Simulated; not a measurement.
# How long does MP2 take for AuSi7?

AuSi7 has 8 atoms, and is taken here as neutral and with spin multiplicity 2. A run at the MP2/def2-TZVP level (299 basis functions) needed 24 s, on 6 threads of an Intel Xeon at 2.7 GHz, building on an earlier run. Every run below took under a minute.

Neighbour distances: Au–Si 2.50 to 2.52 Å, Si–Si 2.38 to 2.49 Å. Single points, run with an electronic-structure code. Settings: def2-TZVP (299 functions); unrestricted; no search from other starts; core potential; started from an earlier run. Each one ran with 6 threads of an Intel Xeon at 2.7 GHz.

| Method | Energy (hartree) | Correlation energy (hartree) | Dipole (D) | Wall time | Notes |
| --- | --- | --- | --- | --- | --- |
| PBE-D4 | −2161.35200 | – | – | 8.5 s |  |
| r²SCAN-D4 | −2162.15636 | – | – | 20 s |  |
| CAM-B3LYP-D4 | −2162.18618 | – | – | 42 s |  |
| PBE0-D4 | −2161.44775 | – | 1.83 | 35 s | also forces |
| ωB97M-V | −2162.02770 | – | – | 57 s |  |
| MP2 | −2158.55493 | −1.31681 | – | 24 s | 35 frozen orbitals |

No ratio to PBE-D4 is drawn for the higher levels, because of different settings or a start from an earlier run.

The MP2 run was launched with `dft run in.yaml --threads 6 --pin off --events-out ev --progress --plain --max-ram 7833MiB`.

Times are wall-clock times, each measured once on a host shared with other jobs, which makes it rough. The program was a development build of December 2026, and later builds may differ in speed. The results hold for the settings shown, and need not be converged.
